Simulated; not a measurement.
# Timings for CHBr2F: r²SCAN and PBE0

CHBr2F (SMILES FC(Br)Br) has 5 atoms, and is taken here as neutral and with spin multiplicity 3, which need not be its ground state. A run at the PBE0/def2-TZVPD level (200 basis functions) took 31 s, on 2 threads of an Intel Xeon 6975P-C (Granite Rapids). Every run below took under a minute.

Neighbour distances: C–Br 1.95 Å, C–F 1.33 Å, C–H 1.10 Å. Single point, run with an electronic-structure code. Settings: def2-TZVPD (200 functions); unrestricted. PBE0 took 31 s on 2 threads of an Intel Xeon 6975P-C (Granite Rapids). Result: energy −5285.99543 hartree.

Another geometry was used too. Neighbour distances: C–Br 1.95 Å, C–F 1.33 Å, C–H 1.09 Å. Single point, computed with an electronic-structure code. Settings: def2-SVP (97 functions); unrestricted; no search from other starts. r²SCAN-D4 took 2.2 s on 2 threads of an Intel Xeon 6975P-C (Granite Rapids). Result: energy −5285.85623 hartree.

The PBE0/def2-TZVPD run was launched with `dft run input.yaml --threads 2 --pin off --max-ram 4350MiB --events-out events.jsonl --progress --plain --runs-dir runs`.

Times are wall-clock times, each measured once on a host shared with other jobs, which makes it rough. The program was a development build of December 2026, and later builds may differ in speed. Unless noted, its times include a search for a lower state from other starts. Results belong to these settings; their convergence is not shown here.
